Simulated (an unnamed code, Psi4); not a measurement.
# Timings for MoSOF2: CCSD(T) and more

MoSOF2 (SMILES [O]=[Mo]([F])([F])=[S]) has 5 atoms, and is taken here as neutral and with spin multiplicity 1. A run at the CCSD(T)/def2-TZVPP level (191 basis functions) took 23 s in the unnamed code, on 4 threads of an Intel Xeon 6975P-C (Granite Rapids).

Neighbour distances: Mo–S 2.09 Å, Mo–F 1.83 Å, Mo–O 1.66 Å. Single points, run with the unnamed code. Settings: core potential. Hardware for each run: 4 threads of an Intel Xeon 6975P-C (Granite Rapids).

| Method | Basis | Energy (hartree) | Correlation energy (hartree) | HOMO–LUMO gap (eV) | Dipole (D) | Wall time | Notes |
| --- | --- | --- | --- | --- | --- | --- | --- |
| LDA | def2-TZVPP (191 functions) | −738.40787 | – | 2.92 | – | 0.60 s |  |
| BLYP-D4 | def2-TZVPP (191 functions) | −741.65303 | – | 2.91 | – | 0.95 s |  |
| B97M-V | def2-TZVPP (191 functions) | −741.46511 | – | 3.31 | – | 2.9 s |  |
| r²SCAN-D4 | def2-TZVPP (191 functions) | −741.56441 | – | 3.25 | 0.64 | 2.0 s | also forces |
| BHLYP-D4 | def2-TZVPP (191 functions) | −741.38180 | – | 6.88 | – | 1.2 s |  |
| HSE06-D4 | def2-TZVPP (191 functions) | −741.20595 | – | 4.14 | – | 1.4 s |  |
| PBE0-D4 | def2-TZVPP (191 functions) | −741.22430 | – | 4.91 | – | 1.1 s |  |
| PBE-QIDH | def2-TZVPP (191 functions) | −741.04072 | – | – | – | 2.4 s | 8 frozen orbitals |
| MP2 | def2-QZVPP (322 functions) | −740.73005 | −1.66169 | – | – | 12 s | 8 frozen orbitals |
| RPA@PBE | def2-TZVPP (191 functions) | −741.09982 | −2.15634 | – | – | 2.5 s | 8 frozen orbitals |
| CCSD(T) | def2-TZVPP (191 functions) | −740.57500 | −1.53582 | – | – | 23 s | 8 frozen orbitals |

With matching settings and hardware, PBE-QIDH/def2-TZVPP took about 0.84 times as long as B97M-V/def2-TZVPP, RPA@PBE/def2-TZVPP about 0.88 times and CCSD(T)/def2-TZVPP about 8.1 times. A ratio under one can come from fewer iterations or a quieter host. No ratio to B97M-V/def2-TZVPP is drawn for MP2/def2-QZVPP, since the runs differ in settings.

Neighbour distances: Mo–S 2.09 Å, Mo–F 1.83 Å, Mo–O 1.66 Å. Single points, computed with Psi4 1.11. Settings: density fitting; core potential. Each run used 2 threads of an Intel Xeon Platinum 8375C (Ice Lake).

| Method | Basis | Energy (hartree) | Correlation energy (hartree) | HOMO–LUMO gap (eV) | Dipole (D) | Notes |
| --- | --- | --- | --- | --- | --- | --- |
| PBE-D4 | def2-TZVPP (191 functions) | −741.28148 | – | 2.96 | 0.64 |  |
| r²SCAN-D4 | def2-TZVPP (191 functions) | −741.56445 | – | 3.25 | 0.65 |  |
| ωB97M-V | def2-TZVPP (191 functions) | −741.45094 | – | 9.15 | 0.60 |  |
| MP2 | def2-QZVPP (322 functions) | −740.72971 | −1.66148 | – | – | 8 frozen orbitals; density fitting for correlation |
| CCSD(T) | def2-TZVPP (191 functions) | −740.57584 | −1.53676 | – | – | 8 frozen orbitals; density fitting for correlation |

No ratio to PBE-D4/def2-TZVPP is drawn for the higher levels, since the runs differ in settings.

The CCSD(T)/def2-TZVPP (unnamed code) run was launched with `dft run in.yaml --threads 4 --pin off --events-out ev --progress --plain --max-ram 10444MiB`.

Each time is the wall time of a single run on a host shared with other jobs, which makes it rough. The unnamed code was a development build of December 2026, and later builds may differ in speed. Unless noted, its times include a search for a lower state from other starts. The results hold for the settings shown, and need not be converged.
